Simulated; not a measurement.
# Timings for C2H6AlGa: LDA, CCSD(T) and more

C2H6AlGa (SMILES [AlH2][CH]=[CH][GaH2]) has 10 atoms, and is taken here as neutral and with spin multiplicity 1. A run at the CCSD(T)/def2-TZVPP level (236 basis functions) needed 1.8 min, on 4 threads of an Arm Neoverse V1. Every run below took under five minutes.

Neighbour distances include: Ga–C 1.96 Å, Al–C 1.95 Å, C–C 1.35 Å, Ga–H 1.57 Å. Single points, run with an electronic-structure code. Each run used 4 threads of an Arm Neoverse V1.

| Method | Basis | Energy (hartree) | Correlation energy (hartree) | HOMO–LUMO gap (eV) | Dipole (D) | Wall time | Notes |
| --- | --- | --- | --- | --- | --- | --- | --- |
| LDA | def2-TZVPP (236 functions) | −2242.21780 | – | 2.78 | – | 1.4 s |  |
| BLYP-D4 | def2-TZVPP (236 functions) | −2247.12168 | – | 2.94 | – | 2.2 s |  |
| B97M-V | def2-TZVPP (236 functions) | −2246.66051 | – | 3.32 | – | 9.5 s |  |
| r²SCAN-D4 | def2-TZVPP (236 functions) | −2246.98441 | – | 3.32 | 0.03 | 5.5 s | also forces |
| CAM-B3LYP-D4 | def2-TZVPP (236 functions) | −2247.15750 | – | 7.21 | – | 3.6 s |  |
| HSE06-D4 | def2-TZVPP (236 functions) | −2246.59553 | – | 4.15 | – | 3.5 s |  |
| PBE0-D4 | def2-TZVPP (236 functions) | −2246.60784 | – | 4.92 | – | 3.3 s |  |
| PBE-QIDH | def2-TZVPP (236 functions) | −2246.16358 | – | – | – | 6.0 s | 16 frozen orbitals |
| MP2 | def2-QZVPP (453 functions) | −2245.33279 | −0.90594 | – | – | 21 s | 16 frozen orbitals |
| RPA@PBE | def2-TZVPP (236 functions) | −2245.39525 | −1.08292 | – | – | 5.5 s | 16 frozen orbitals |
| CCSD(T) | def2-TZVPP (236 functions) | −2245.07284 | −0.69713 | – | – | 1.8 min | 16 frozen orbitals |

On like hardware and at like settings, PBE-QIDH/def2-TZVPP took about 4.3 times as long as LDA/def2-TZVPP, RPA@PBE/def2-TZVPP about 3.9 times and CCSD(T)/def2-TZVPP about 78 times. No ratio to LDA/def2-TZVPP is drawn for r²SCAN-D4/def2-TZVPP or MP2/def2-QZVPP, since the runs differ in settings.

The CCSD(T)/def2-TZVPP run was launched with `dft run in.yaml --threads 4 --pin off --events-out ev --progress --plain --max-ram 10444MiB`.

Each time is the wall time of a single run on a shared host, where other jobs can slow it. The times of the program are those of a development build of December 2026. Unless noted, its times include a search for a lower state from other starts. Results belong to these settings; their convergence is not shown here.
